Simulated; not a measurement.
# The cost of calculations on CH5AlMg

CH5AlMg (SMILES [CH3][AlH][MgH]) has 8 atoms, and is taken here as neutral and with spin multiplicity 1. A run at the CCSD(T)/def2-TZVPP level (175 basis functions) needed 41 s, on 2 threads of an Arm Neoverse V1. Every run below took under a minute.

Neighbour distances include: Mg–Al 2.75 Å, Al–C 1.97 Å, Al–H 1.61 Å, Mg–H 1.72 Å. Single points, computed with an electronic-structure code. Settings: def2-TZVPP (175 functions). Each run used 2 threads of an Arm Neoverse V1.
- PBE-D4: 2.0 s; energy −483.28509 hartree
- r²SCAN-D4: 4.2 s; energy −483.52370 hartree
- B3LYP-D4: 2.3 s; energy −483.66925 hartree
- PBE0-D4: 2.4 s; energy −483.33753 hartree, HOMO–LUMO gap 3.99 eV
- ωB97M-V: 9.5 s; energy −483.54078 hartree
- CCSD(T) (7 frozen orbitals): 41 s; energy −482.81882 hartree, correlation energy −0.52126 hartree

On like hardware and at like settings, r²SCAN-D4 took about 2.1 times as long as PBE-D4, ωB97M-V about 4.7 times and CCSD(T) about 20 times.

The CCSD(T) run was launched with `dft run in.yaml --threads 2 --pin off --events-out ev --progress --plain --max-ram 4352MiB`.

Times are wall-clock times, each measured once on a host shared with other jobs, which makes it rough. The program was a development build of December 2026, and later builds may differ in speed. Unless noted, its times include a search for a lower state from other starts. Results belong to these settings; their convergence is not shown here.
